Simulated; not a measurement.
# What PBE and CCSD(T) cost for NiSi2

NiSi2 has 3 atoms, and is taken here with a charge of −1 and with spin multiplicity 2. A run at the CCSD(T)/def2-TZVPD level (134 basis functions) finished in 31 s, on 4 threads of an Arm Neoverse V1, building on an earlier run. Every run below took under a minute.

Neighbour distances: Ni–Si 2.12 Å, Si–Si 2.17 Å. Single points, computed with an electronic-structure code. Settings: def2-TZVPD (134 functions); unrestricted. Hardware for each run: 4 threads of an Arm Neoverse V1.

| Method | Energy (hartree) | Correlation energy (hartree) | Wall time | Notes |
| --- | --- | --- | --- | --- |
| PBE-D4 | −2086.84324 | – | 4.3 s | no search from other starts; started from an earlier run |
| r²SCAN-D4 | −2087.27865 | – | 13 s | no search from other starts; started from an earlier run |
| PBE0-D4 | −2086.84561 | – | 17 s |  |
| CCSD(T) | −2085.49276 | −0.88245 | 31 s | 15 frozen orbitals; no search from other starts; started from an earlier run |

No ratio to PBE-D4 is drawn for r²SCAN-D4, PBE0-D4 or CCSD(T), because of different settings or a start from an earlier run. The highest filled level lies above zero in at least one run, where the extra charge is then held only by the finite basis. ⟨S²⟩ of the unrestricted determinant reaches 1.20, against 0.75 for a pure spin state. The T1 diagnostic reaches 0.089, so coupled cluster is less dependable here than usual.

The CCSD(T) run was launched with `dft run in.yaml --threads 4 --pin off --events-out ev --progress --plain --max-ram 3916MiB`.

Each time is the wall time of a single run on a host shared with other jobs, which makes it rough. The program was a development build of December 2026, and later builds may differ in speed. Unless noted, its times include a search for a lower state from other starts. Results belong to these settings; their convergence is not shown here.
